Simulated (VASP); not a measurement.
# The cost of calculations on ZrSi3O8

The system is a crystal of composition ZrSi3O8. A run at the r²SCAN level (12 atoms, 4×4×4 k mesh) took 18 min in VASP, with 1 MPI rank on an AMD EPYC (Zen 5).

Cell: 12 atoms, space group C2, edges of 5.373, 5.373 and 7.622 Å, angles of 90°, 90° and 91°, 18.33 Å³ per atom. Single points with forces and stress, run with VASP 6.6.1. Settings: a 4×4×4 k mesh; no spin polarisation.

| Method | Basis | Gap (eV) | Pressure (GPa) | Largest force (eV/Å) | Wall time | Hardware | Notes |
| --- | --- | --- | --- | --- | --- | --- | --- |
| LDA | PAW (O, Si, Zr_sv), 600 eV | 4.97 | −4.6 | 0.362 | 5.8 min | 1 MPI rank, Intel Xeon | also fields on a grid |
| PBE | PAW (O, Si, Zr_sv), 600 eV | 5.18 | −0.1 | 0.039 | 5.2 min | 1 MPI rank, Intel Xeon |  |
| r²SCAN | PAW (O, Si, Zr_sv), 660 eV | 5.73 | −3.2 | 0.377 | 18 min | 1 MPI rank, AMD EPYC (Zen 5) |  |

No ratio to PBE is drawn for r²SCAN, since the runs differ in hardware and settings. The time of r²SCAN includes a first step with PBE, which took 4.7 min.

Each step of the r²SCAN run was launched with `mpirun -np 1 vasp_std > vasp.out`.

Times are wall-clock times, each measured once on a shared host, where other jobs can slow it. Gaps are read on the k mesh, which can miss the band edges. Results belong to these settings; their convergence is not shown here.
